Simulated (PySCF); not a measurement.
# C8H8SSi: results and run times by method

C8H8SSi (SMILES C1=C[SiH2]C(c2cccs2)=C1) has 18 atoms, and is taken here as neutral and with spin multiplicity 1. An NMR calculation at the PBE0/pcSseg-1 level (224 basis functions) needed 40 s in PySCF, on 1 thread of an Intel Xeon 6975P-C (Granite Rapids).

Neighbour distances include: C–S 1.72 to 1.74 Å, Si–C 1.87 to 1.89 Å, C–C 1.35 to 1.47 Å, Si–H 1.49 Å. NMR calculations, run with PySCF 2.14.0 (with in-house routines). Settings: pcSseg-1 (224 functions); density fitting. Each one ran with 1 thread of an Intel Xeon 6975P-C (Granite Rapids).
- PBE: 43 s; mean C shielding 42.1 ppm, mean H shielding 24.82 ppm, HOMO–LUMO gap 2.33 eV
- PBE0 (also field gradients and a triplet excitation): 40 s; mean C shielding 44.0 ppm, mean H shielding 24.84 ppm, HOMO–LUMO gap 3.94 eV

No ratio is drawn from the two times, since the runs differ in settings.

Each time is the wall time of a single run on a shared host, where other jobs can slow it. The results hold for the settings shown, and need not be converged.
